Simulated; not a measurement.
Timings for Mn3S4: PBE, RPA@PBE and more

Mn3S4 has 7 atoms, and is taken here as neutral and with spin multiplicity 2. A run at the RPA@PBE/def2-TZVP level (283 basis functions) took 39 s, on 4 threads of an Arm Neoverse V1, building on an earlier run. Every run below took under five minutes.

Neighbour distances: Mn–Mn 2.47 to 2.60 Å, Mn–S 2.15 to 2.50 Å. Single points, run with an electronic-structure code. Settings: unrestricted; no search from other starts. Each one ran with 4 threads of an Arm Neoverse V1.

Method     Basis                      Energy (hartree)  Correlation energy (hartree)  Dipole (D)  Wall time  Notes
PBE-D4     def2-TZVP (283 functions)  −5044.81219       –                             1.90        24 s       started from an earlier run; also forces
B97M-V     def2-TZVP (283 functions)  −5044.90621       –                             –           1.7 min    started from an earlier run
r²SCAN-D4  def2-TZVP (283 functions)  −5045.98638       –                             –           57 s       started from an earlier run
HF         STO-3G (90 functions)      −4985.64033       –                             –           37 s
LC-ωPBE    def2-TZVP (283 functions)  −5044.99462       –                             –           87 s       started from an earlier run
PBE0-D4    def2-TZVP (283 functions)  −5044.88962       –                             –           87 s       started from an earlier run
B2PLYP     def2-TZVP (283 functions)  −5044.93479       –                             –           1.7 min    35 frozen orbitals; started from an earlier run
MP2        def2-TZVP (283 functions)  −5041.56665       −1.84180                      –           1.8 min    35 frozen orbitals; started from an earlier run
RPA@PBE    def2-TZVP (283 functions)  −5042.52292       −3.43609                      –           39 s       35 frozen orbitals; started from an earlier run

No ratio to PBE-D4/def2-TZVP is drawn for the higher levels, since the runs differ in settings. ⟨S²⟩ of the unrestricted determinant reaches 8.46, against 0.75 for a pure spin state.

The RPA@PBE/def2-TZVP run was launched with:
    dft run in.yaml --threads 4 --pin off --events-out ev --progress --plain --max-ram 4787MiB

Times are wall-clock times, each measured once on a host shared with other jobs, which makes it rough. The program was a development build of December 2026, and later builds may differ in speed. Results belong to these settings; their convergence is not shown here.
